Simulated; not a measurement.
# BiS7: results and run times by method

The system is a crystal of composition BiS7. A run at the r²SCAN level (8 atoms, 6×6×6 k mesh) finished in 25 s, on 1 thread of an Intel Xeon at 2.7 GHz. Every run below took under five minutes.

Cell: 8 atoms, space group P-3m1, edges of 6.741, 6.741 and 5.031 Å, angles of 90°, 90° and 120°, 24.75 Å³ per atom. Single points with forces and stress, computed with an electronic-structure code. Settings: a 6×6×6 k mesh; no spin polarisation. Each one ran with 1 thread of an Intel Xeon at 2.7 GHz.
- PBE (plane waves to 420 eV with PAW; also bands on a path, DOS, Bader charges and populations): 2.2 min; no gap, pressure 0.0 GPa, largest force 0.000 eV/Å
- r²SCAN (plane waves to 500 eV with PAW): 25 s; no gap, pressure −1.3 GPa, largest force 0.405 eV/Å

No cost ratio is given, since the runs differ in settings.

The r²SCAN run was launched with `dft run input.yaml --threads 1 --pin off --max-ram 2560MiB --backend cpu --events-out ev --progress --plain --runs-dir out`.

Times are wall-clock times, each measured once on a host shared with other jobs, which makes it rough. The times of the program are those of a development build of December 2026. Results belong to these settings; their convergence is not shown here.
